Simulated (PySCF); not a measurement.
# C4H9FGe: results and run times by method

C4H9FGe (SMILES C=[C](C)[GeH]([CH3])[F]) has 15 atoms, and is taken here as neutral and with spin multiplicity 1. An NMR calculation at the B3LYP/aug-cc-pVDZ level (232 basis functions) took 41 s in PySCF, on 1 thread of an Arm Neoverse V1.

Neighbour distances include: Ge–F 1.77 Å, Ge–C 1.98 Å, C–C 1.32 to 1.50 Å, Ge–H 1.52 Å. NMR calculations with field gradients, run with PySCF 2.14.0 (with in-house routines). Settings: density fitting.

| Method | Basis | Mean C shielding (ppm) | Mean H shielding (ppm) | HOMO–LUMO gap (eV) | Wall time | Hardware |
| --- | --- | --- | --- | --- | --- | --- |
| BLYP | def2-TZVP (257 functions) | 103.2 | 29.16 | 5.36 | 92 s | 1 thread, Arm Neoverse N1 |
| B3LYP | aug-cc-pVDZ (232 functions) | 119.5 | 29.00 | 6.87 | 41 s | 1 thread, Arm Neoverse V1 |
| PBE0 | pcSseg-1 (171 functions) | 108.6 | 28.81 | 7.57 | 42 s | 1 thread, Arm Neoverse N1 |

No ratio to BLYP/def2-TZVP is drawn for B3LYP/aug-cc-pVDZ or PBE0/pcSseg-1, since the runs differ in hardware or settings.

Each time is the wall time of a single run on a shared host, where other jobs can slow it. The results hold for the settings shown, and need not be converged.
